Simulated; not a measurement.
# The cost of calculations on C6H18Cl3CrN2

C6H18Cl3CrN2 has 30 atoms, and is taken here as neutral and with spin multiplicity 4, which need not be its ground state. A run at the RPA@PBE/def2-TZVP level (512 basis functions) finished in 7.0 s, on one NVIDIA H100 GPU and 2 threads of an AMD EPYC 7R13 (Zen 3), building on an earlier run.

Neighbour distances: Cr–Cl 2.25 to 2.29 Å, Cr–N 2.18 Å, C–N 1.48 Å, C–H 1.10 to 1.11 Å. Single points, computed with an electronic-structure code. Settings: unrestricted; no search from other starts. Each one ran with one NVIDIA H100 GPU and 2 threads of an AMD EPYC 7R13 (Zen 3).

| Method | Basis | Energy (hartree) | Correlation energy (hartree) | Dipole (D) | Wall time | Notes |
| --- | --- | --- | --- | --- | --- | --- |
| PBE-D4 | def2-TZVP (512 functions) | −2773.19565 | – | 0.71 | 6.5 s | density fitting; started from an earlier run; also forces |
| r²SCAN-D4 | def2-TZVP (512 functions) | −2774.12898 | – | – | 8.6 s | density fitting; started from an earlier run |
| HF | 6-31G (174 functions) | −2768.24235 | – | – | 1.9 s |  |
| B3LYP-D4 | 6-31G (174 functions) | −2774.11594 | – | – | 3.4 s |  |
| CAM-B3LYP-D4 | def2-TZVP (512 functions) | −2774.35392 | – | – | 8.5 s | density fitting; started from an earlier run |
| HSE06-D4 | def2-TZVP (512 functions) | −2773.30878 | – | – | 5.5 s | density fitting; started from an earlier run |
| PBE-QIDH | def2-TZVP (512 functions) | −2772.86944 | – | – | 9.5 s | 28 frozen orbitals; density fitting; started from an earlier run |
| MP2 | def2-TZVP (512 functions) | −2771.16401 | −2.42598 | – | 4.8 s | 28 frozen orbitals; density fitting |
| RPA@PBE | def2-TZVP (512 functions) | −2772.54193 | −4.03122 | – | 7.0 s | 28 frozen orbitals; started from an earlier run |

No ratio to PBE-D4/def2-TZVP is drawn for the higher levels, since the runs differ in settings.

The RPA@PBE/def2-TZVP run was launched with `dft run in.yaml --threads 2 --pin off --events-out ev --progress --plain --max-ram 20480MiB --backend cuda --devices 0, --max-vram 18GiB`.

Each time is the wall time of a single run on a host shared with other jobs, which makes it rough. Other jobs may have used the GPU too. The times of the program are those of a development build of December 2026. Results belong to these settings; their convergence is not shown here.
